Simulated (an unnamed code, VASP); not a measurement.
# LiScF4 at 2 levels of theory: results, times and hardware

The system is a crystal of composition LiScF4. A relaxation of cell and atoms at the r²SCAN+rVV10 level (6 atoms, 6×6×6 k mesh) needed 46 min in VASP, with 1 MPI rank on an AMD EPYC (Zen 5).

Starting cell: 6 atoms, space group P4/mmm, edges of 3.522, 3.522 and 5.036 Å, angles of 90°, 10.41 Å³ per atom. Relaxation of cell and atoms, computed with VASP 6.6.1. Settings: plane waves to 830 eV with PAW (F, Li_sv, Sc_sv); a 6×6×6 k mesh; no spin polarisation. r²SCAN+rVV10 took 46 min with 1 MPI rank on an AMD EPYC (Zen 5). Result: relaxed volume 10.37 Å³/atom, gap 6.02 eV.

The time of r²SCAN+rVV10 includes a first relaxation with PBE, which took 7.8 min.

Starting cell: 6 atoms, space group P4/mmm, edges of 3.563, 3.563 and 5.128 Å, angles of 90°, 10.85 Å³ per atom. Relaxation of cell and atoms, computed with the unnamed code. Settings: plane waves to 420 eV with PAW; a 6×6×4 k mesh; no spin polarisation. PBEsol result: relaxed volume 10.41 Å³/atom, gap 5.39 eV.

Each step of the r²SCAN+rVV10 run was launched with `mpirun -np 1 vasp_std > vasp.out`.

Times are wall-clock times, each measured once on a shared host, where other jobs can slow it. The unnamed code was a development build of December 2026. Gaps are read on the k mesh, which can miss the band edges. Results belong to these settings; their convergence is not shown here.
